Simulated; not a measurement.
# How long does PBE0 take for C4H12AlN?

C4H12AlN has 18 atoms, and is taken here as neutral and with spin multiplicity 3, which need not be its ground state. A run at the PBE0-D4/def2-TZVP level (264 basis functions) finished in 21 s, on 2 threads of an AMD EPYC 7R13 (Zen 3). Every run below took under a minute.

Neighbour distances: Al–N 1.81 Å, Al–C 1.97 Å, C–N 1.45 Å, C–H 1.11 to 1.12 Å. Single points, run with an electronic-structure code. Settings: def2-TZVP (264 functions); unrestricted; no search from other starts. Hardware for each run: 2 threads of an AMD EPYC 7R13 (Zen 3).
- PBE-D4 (started from an earlier run): 9.5 s; energy −456.36440 hartree
- r²SCAN-D4 (started from an earlier run): 31 s; energy −456.63229 hartree
- PBE0-D4: 21 s; energy −456.41545 hartree

No ratio to PBE-D4 is drawn for r²SCAN-D4 or PBE0-D4, because of different settings or a start from an earlier run.

The PBE0-D4 run was launched with `dft run in.yaml --threads 2 --pin off --events-out ev --progress --plain --max-ram 32768MiB --backend cpu`.

Times are wall-clock times, each measured once on a host shared with other jobs, which makes it rough. The program was a development build of December 2026, and later builds may differ in speed. Results belong to these settings; their convergence is not shown here.
